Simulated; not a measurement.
# What r²SCAN and CCSD(T) cost for CHBFN

CHBFN (SMILES FB1C=N1) has 5 atoms, and is taken here as neutral and with spin multiplicity 1. A run at the CCSD(T)/def2-TZVPP level (138 basis functions) needed 22 s, on 1 thread of an Arm Neoverse V1. Every run below took under a minute.

Neighbour distances include: B–F 1.31 Å, C–N 1.31 Å, B–N 1.44 Å, B–C 1.46 Å. Single points, run with an electronic-structure code. Each run used 1 thread of an Arm Neoverse V1.

| Method | Basis | Energy (hartree) | Wall time | Notes |
| --- | --- | --- | --- | --- |
| r²SCAN-D4 | def2-SVP (61 functions) | −217.87149 | 1.2 s | no search from other starts |
| HF | STO-3G (21 functions) | −214.12778 | 0.10 s |  |

No cost ratio is given, since the runs differ in settings.

Another geometry was used too. Neighbour distances include: B–F 1.32 Å, C–N 1.33 Å, B–N 1.44 Å, B–C 1.46 Å. Single point, computed with an electronic-structure code. Settings: def2-TZVPP (138 functions). CCSD(T) (4 frozen orbitals) took 22 s on 1 thread of an Arm Neoverse V1. Result: energy −217.83478 hartree, correlation energy −0.71430 hartree.

The CCSD(T)/def2-TZVPP run was launched with `dft run input.yaml --threads 1 --pin off --max-ram 2610MiB --events-out events.jsonl --progress --plain --runs-dir runs`.

Times are wall-clock times, each measured once on a host shared with other jobs, which makes it rough. The times of the program are those of a development build of December 2026. Unless noted, its times include a search for a lower state from other starts. Results belong to these settings; their convergence is not shown here.
